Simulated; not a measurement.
# What PBE0 and PBE-QIDH cost for CH5MoNO3

CH5MoNO3 has 11 atoms, and is taken here with a charge of −1 and with spin multiplicity 2. A run at the PBE-QIDH/ANO-RCC-VTZP level (288 basis functions) took 2.2 min, on 4 threads of an Arm Neoverse V2. Every run below took under five minutes.

Neighbour distances include: Mo–O 1.68 to 1.86 Å, Mo–N 1.92 Å, C–O 1.40 Å, N–H 1.02 Å. Single point, computed with an electronic-structure code. Settings: def2-SVPD (183 functions); unrestricted; no search from other starts; core potential. PBE0 took 11 s on 2 threads of an Arm Neoverse V2. Result: energy −389.29017 hartree.

Another geometry was used too. Neighbour distances include: Mo–O 1.68 to 1.86 Å, Mo–N 1.93 Å, C–O 1.41 Å, N–H 1.01 Å. Single point with forces, run with an electronic-structure code. Settings: ANO-RCC-VTZP (288 functions); unrestricted; no search from other starts. PBE-QIDH (19 frozen orbitals) took 2.2 min on 4 threads of an Arm Neoverse V2. Result: energy −4369.31263 hartree.

The PBE-QIDH/ANO-RCC-VTZP run was launched with `dft run in.yaml --threads 4 --pin off --events-out ev --progress --plain --max-ram 11315MiB`.

Each time is the wall time of a single run on a host shared with other jobs, which makes it rough. The times of the program are those of a development build of December 2026. The results hold for the settings shown, and need not be converged.
